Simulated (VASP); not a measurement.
How long does r²SCAN take for BaZnCl4?

The system is a periodic cell of composition BaZnCl4. A run at the r²SCAN level (24 atoms, 4×3×3 k mesh) finished in 6.7 min in VASP, on one NVIDIA H100 GPU and 4 MPI ranks on an AMD EPYC 7R13 (Zen 3).

Cell: 24 atoms, space group Pnna, edges of 7.274, 9.976 and 9.629 Å, angles of 90°, 29.12 Å³ per atom. Single points with forces, stress and field gradients, run with VASP 6.6.1. Settings: a 4×3×3 k mesh; no spin polarisation.

Method  Basis                        Gap (eV)  Pressure (GPa)  Largest force (eV/Å)  Wall time  Hardware
PBE     PAW (Ba_sv, Cl, Zn), 400 eV  4.72      1.0             0.145                 5.8 min    1 × NVIDIA H100 + 1 MPI rank, AMD EPYC 7R13 (Zen 3)
r²SCAN  PAW (Ba_sv, Cl, Zn), 440 eV  5.37      −0.2            0.037                 6.7 min    1 × NVIDIA H100 + 4 MPI ranks, AMD EPYC 7R13 (Zen 3)

No cost ratio is given, since the runs differ in hardware and settings. The time of r²SCAN includes a first step with PBE, which took 3.0 min. A busy host probably lengthened the runs of PBE and r²SCAN.

Each step of the r²SCAN run was launched with:
    mpirun -np 4 vasp_std > vasp.out

Times are wall-clock times, each measured once on a shared host, where other jobs can slow it. Other jobs may have used the GPU too. Gaps are read on the k mesh, which can miss the band edges. The results hold for the settings shown, and need not be converged.
